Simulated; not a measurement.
# Mg5Se at 2 levels of theory: results, times and hardware

The system is a crystal of composition Mg5Se. A run at the r²SCAN level (6 atoms, 12×12×4 k mesh) finished in 47 s, on 1 thread of an Arm Neoverse V1. Every run below took under five minutes.

Cell: 6 atoms, space group P-3m1, edges of 3.576, 3.576 and 13.247 Å, angles of 90°, 90° and 120°, 24.45 Å³ per atom. Single points with forces and stress, run with an electronic-structure code. Settings: a 12×12×4 k mesh; no spin polarisation. Each one ran with 1 thread of an Arm Neoverse V1.
- PBE (plane waves to 420 eV with PAW; also bands on a path, DOS, Bader charges, populations and fields on a grid): 1.8 min; no gap, pressure 0.0 GPa, largest force 0.002 eV/Å
- r²SCAN (plane waves to 500 eV with PAW): 47 s; no gap, pressure −0.8 GPa, largest force 0.172 eV/Å

No ratio is drawn from the two times, since the runs differ in settings.

The r²SCAN run was launched with `dft run input.yaml --threads 1 --pin off --max-ram 2560MiB --backend cpu --events-out ev --progress --plain --runs-dir out`.

Each time is the wall time of a single run on a shared host, where other jobs can slow it. The times of the program are those of a development build of December 2026. Results belong to these settings; their convergence is not shown here.
